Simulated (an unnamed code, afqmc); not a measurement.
# GeSiN: results and run times by method

GeSiN has 3 atoms, and is taken here as neutral and with spin multiplicity 2. A run at the CCSDT(Q)/cc-pVDZ level (59 basis functions) took 73 s in the unnamed code, on 1 thread of an Arm Neoverse V2.

Neighbour distances: Ge–Si 2.35 Å, Si–N 1.60 Å. Single points, run with the unnamed code.

| Method | Basis | Energy (hartree) | Correlation energy (hartree) | Wall time | Hardware | Notes |
| --- | --- | --- | --- | --- | --- | --- |
| LDA | cc-pVDZ (59 functions) | −2416.33199 | – | 6.5 s | 1 thread, Arm Neoverse V2 | unrestricted |
| PBE | cc-pVDZ (59 functions) | −2420.57200 | – | 11 s | 1 thread, Arm Neoverse V2 | unrestricted |
| r²SCAN | cc-pVDZ (59 functions) | −2421.01382 | – | 35 s | 1 thread, Arm Neoverse V2 | unrestricted |
| HF | cc-pVDZ (59 functions) | −2418.60061 | – | 7.0 s | 1 thread, Arm Neoverse V2 | unrestricted |
| B3LYP | cc-pVDZ (59 functions) | −2421.14316 | – | 9.0 s | 1 thread, Arm Neoverse V2 | unrestricted |
| PBE0 | cc-pVDZ (59 functions) | −2420.62820 | – | 11 s | 1 thread, Arm Neoverse V2 | unrestricted |
| ωB97M-V | cc-pVDZ (59 functions) | −2420.92638 | – | 30 s | 1 thread, Arm Neoverse V2 | unrestricted |
| B2PLYP | cc-pVDZ (59 functions) | −2420.48423 | – | 17 s | 1 thread, Arm Neoverse V2 | 20 frozen orbitals; unrestricted |
| RPA@PBE | cc-pVDZ (59 functions) | −2419.06176 | −0.55873 | 14 s | 1 thread, Arm Neoverse V2 | 20 frozen orbitals; unrestricted |
| CCSD(T) | cc-pVDZ (59 functions) | −2418.92813 | −0.32752 | 44 s | 1 thread, Arm Neoverse V2 | 20 frozen orbitals; unrestricted |
| CCSD(T) | cc-pVTZ (107 functions) | −2419.09943 | −0.45179 | 20 s | 1 × NVIDIA H100 + 2 threads, AMD EPYC 7R13 (Zen 3) | 20 frozen orbitals; restricted open-shell; also forces |
| CCSDT(Q) | cc-pVDZ (59 functions) | −2418.93889 | −0.38936 | 73 s | 1 thread, Arm Neoverse V2 | 20 frozen orbitals; restricted open-shell |

No ratio to PBE/cc-pVDZ is drawn for the higher levels, because of different hardware or settings or searches for a lower state. ⟨S²⟩ of the unrestricted determinant reaches 1.95, against 0.75 for a pure spin state. The T1 diagnostic reaches 0.099, so coupled cluster is less dependable here than usual.

The geometry is the same as above. Single point, computed with afqmc (an in-house AFQMC program). Settings: cc-pVDZ (59 functions); unrestricted; 13 correlated electrons; integrals made beforehand. AFQMC/HF (phaseless, with the HF trial state; statistical error 3.51 millihartree) result: energy −2418.93205 hartree.

Another geometry was used too. Neighbour distances: Ge–Si 2.32 Å, Si–N 1.66 Å. Single points, computed with the unnamed code. Settings: cc-pVDZ (59 functions); unrestricted. Each run used 1 thread of an Arm Neoverse V1.

| Method | Energy (hartree) | Correlation energy (hartree) | Wall time | Notes |
| --- | --- | --- | --- | --- |
| PBE | −2420.57130 | – | 16 s |  |
| MP2 | −2418.85834 | −0.25334 | 19 s | 15 frozen orbitals |

No ratio is drawn from the two times, because of searches for a lower state. ⟨S²⟩ of the unrestricted determinant reaches 2.03, against 0.75 for a pure spin state.

The CCSDT(Q)/cc-pVDZ run was launched with `dft run in.yaml --threads 1 --pin off --events-out ev --progress --plain --max-ram 2393MiB`.

Each time is the wall time of a single run on a host shared with other jobs, which makes it rough. Other jobs may have used the GPU too. The unnamed code was a development build of December 2026, and later builds may differ in speed. Unless noted, its times include a search for a lower state from other starts. The results hold for the settings shown, and need not be converged.
